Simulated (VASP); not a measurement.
# What PBE and r²SCAN cost for NiAl

The system is a crystal of composition NiAl. A relaxation of cell and atoms at the r²SCAN level (2 atoms, 6×6×6 k mesh) took 5.1 min in VASP, with 1 MPI rank on an Intel Xeon Platinum 8259CL (Cascade Lake). Every run below took under ten minutes.

Starting cell: 2 atoms, space group F-43m, edges of 3.271 Å, angles of 60°, 12.37 Å³ per atom. Relaxations of cell and atoms, computed with VASP 6.6.1. Settings: plane waves to 600 eV with PAW (Al, Ni); a 6×6×6 k mesh; no spin polarisation.

| Method | Relaxed volume (Å³/atom) | Gap (eV) | Wall time | Hardware |
| --- | --- | --- | --- | --- |
| PBE | 19.33 | none | 18 s | 1 MPI rank, Intel Xeon 6975P-C (Granite Rapids) |
| r²SCAN | 18.76 | none | 5.1 min | 1 MPI rank, Intel Xeon Platinum 8259CL (Cascade Lake) |

No cost ratio is given, since the runs differ in hardware and settings. The cell relaxes to 18.76 Å³ per atom with r²SCAN, against 19.33 with PBE. The time of r²SCAN includes a first step with PBE, which took 14 s.

Each step of the r²SCAN run was launched with `mpirun -np 1 vasp_std > vasp.out`.

Each time is the wall time of a single run on a shared host, where other jobs can slow it. Results belong to these settings; their convergence is not shown here.
